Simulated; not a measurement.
What PBE and r²SCAN cost for ZrCuSiP

The system is a crystal of composition ZrCuSiP. A relaxation of cell and atoms at the r²SCAN level (8 atoms, 10×10×4 k mesh) needed 6.9 min, on 1 thread of an Arm Neoverse V1. Every run below took under ten minutes.

Starting cell: 8 atoms, space group P4/nmm, edges of 3.593, 3.593 and 9.526 Å, angles of 90°, 15.38 Å³ per atom. Relaxations of cell and atoms, computed with an electronic-structure code. Settings: no spin polarisation.

Method  Basis        k mesh   Relaxed volume (Å³/atom)  Gap (eV)  Wall time  Hardware
PBE     PAW, 420 eV  7×7×3    15.33                     none      8.8 s      4 threads, Intel Xeon 6975P-C (Granite Rapids)
r²SCAN  PAW, 500 eV  10×10×4  15.22                     none      6.9 min    1 thread, Arm Neoverse V1

No ratio is drawn from the two times, since the runs differ in hardware and settings.

The r²SCAN run was launched with:
    dft run input.yaml --threads 1 --pin off --max-ram 2560MiB --backend cpu --events-out ev --progress --plain --runs-dir out

Times are wall-clock times, each measured once on a host shared with other jobs, which makes it rough. The program was a development build of December 2026, and later builds may differ in speed. The results hold for the settings shown, and need not be converged.
